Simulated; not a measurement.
# NH5: results and run times by method

NH5 has 6 atoms, and is taken here as neutral and with spin multiplicity 1. A geometry optimisation at the PBE0-D4/def2-TZVPP level (101 basis functions) took 3.3 s, on 2 threads of an Arm Neoverse V2.

Neighbour distances at the start: N–H 1.03 Å. No bond of normal length joins NH3, H and H, which come within 0.78 Å. Geometry optimisations, computed with an electronic-structure code. Hardware for each run: 2 threads of an Arm Neoverse V2.
- PBE-D4 (def2-SVP, 39 functions): 1.5 s; energy −57.59930 hartree, dipole 2.43 D
- HF (6-31G*, 25 functions): 0.56 s; energy −57.31231 hartree, dipole 2.16 D
- PBE0-D4 (def2-TZVPP, 101 functions): 3.3 s; energy −57.68660 hartree, dipole 1.92 D

No ratio to PBE-D4/def2-SVP is drawn for PBE0-D4/def2-TZVPP, since the runs differ in settings.

The PBE0-D4/def2-TZVPP run was launched with `dft run input.yaml --threads 2 --pin off --max-ram 5120MiB --backend cpu --events-out ev --progress --plain --runs-dir out`.

Times are wall-clock times, each measured once on a host shared with other jobs, which makes it rough. The times of the program are those of a development build of December 2026. Unless noted, its times include a search for a lower state from other starts. Results belong to these settings; their convergence is not shown here.
